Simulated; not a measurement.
# The cost of calculations on GaAlH3O

GaAlH3O (SMILES [O-][Ga+][AlH3-]) has 6 atoms, and is taken here with a charge of −1 and with spin multiplicity 1. A run at the CCSD(T)/def2-SVPD level (109 basis functions) needed 9.0 s, on 2 threads of an Arm Neoverse V2.

Neighbour distances: Ga–Al 2.57 Å, Ga–O 1.71 Å, Al–H 1.63 Å. Single points, run with an electronic-structure code. Each run used 2 threads of an Arm Neoverse V2.

| Method | Basis | Energy (hartree) | Correlation energy (hartree) | Wall time | Notes |
| --- | --- | --- | --- | --- | --- |
| MP2 | def2-TZVPPD (193 functions) | −2242.43238 | −0.59546 | 3.6 s | 15 frozen orbitals |
| CCSD(T) | def2-SVPD (109 functions) | −2241.97100 | −0.55535 | 9.0 s | 15 frozen orbitals |

No cost ratio is given, since the runs differ in settings.

Another geometry was used too. Neighbour distances: Ga–Al 2.59 Å, Ga–O 1.64 Å, Al–H 1.60 Å. Single point, computed with an electronic-structure code. Settings: def2-SVPD (109 functions); no search from other starts. r²SCAN-D4 took 1.9 s on 2 threads of an Arm Neoverse V2. Result: energy −2243.92469 hartree, HOMO–LUMO gap 4.66 eV.

The CCSD(T)/def2-SVPD run was launched with `dft run input.yaml --threads 2 --pin off --max-ram 4350MiB --events-out events.jsonl --progress --plain --runs-dir runs`.

Times are wall-clock times, each measured once on a shared host, where other jobs can slow it. The program was a development build of December 2026, and later builds may differ in speed. Unless noted, its times include a search for a lower state from other starts. Results belong to these settings; their convergence is not shown here.
